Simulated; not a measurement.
# What HF and r²SCAN cost for SnSi2O

SnSi2O (SMILES O=[Si]=[Sn]=[Si]) has 4 atoms, and is taken here as neutral and with spin multiplicity 3, which need not be its ground state. A run at the r²SCAN-D4/def2-SVP level (76 basis functions) took 8.1 s, on 1 thread of an Arm Neoverse V2. Every run below took under a minute.

Neighbour distances: Sn–Si 2.50 to 2.56 Å, Si–O 1.51 Å. Single points, run with an electronic-structure code. Settings: unrestricted. Hardware for each run: 1 thread of an Arm Neoverse V2.

| Method | Basis | Energy (hartree) | Wall time | Notes |
| --- | --- | --- | --- | --- |
| r²SCAN-D4 | def2-SVP (76 functions) | −868.17510 | 8.1 s | no search from other starts; core potential |
| HF | STO-3G (50 functions) | −6608.18060 | 19 s |  |

No ratio is drawn from the two times, since the runs differ in settings. ⟨S²⟩ of the unrestricted determinant reaches 3.00, against 2.00 for a pure spin state.

The r²SCAN-D4/def2-SVP run was launched with `dft run input.yaml --threads 1 --pin off --max-ram 2610MiB --events-out events.jsonl --progress --plain --runs-dir runs`.

Each time is the wall time of a single run on a host shared with other jobs, which makes it rough. The times of the program are those of a development build of December 2026. Unless noted, its times include a search for a lower state from other starts. The results hold for the settings shown, and need not be converged.
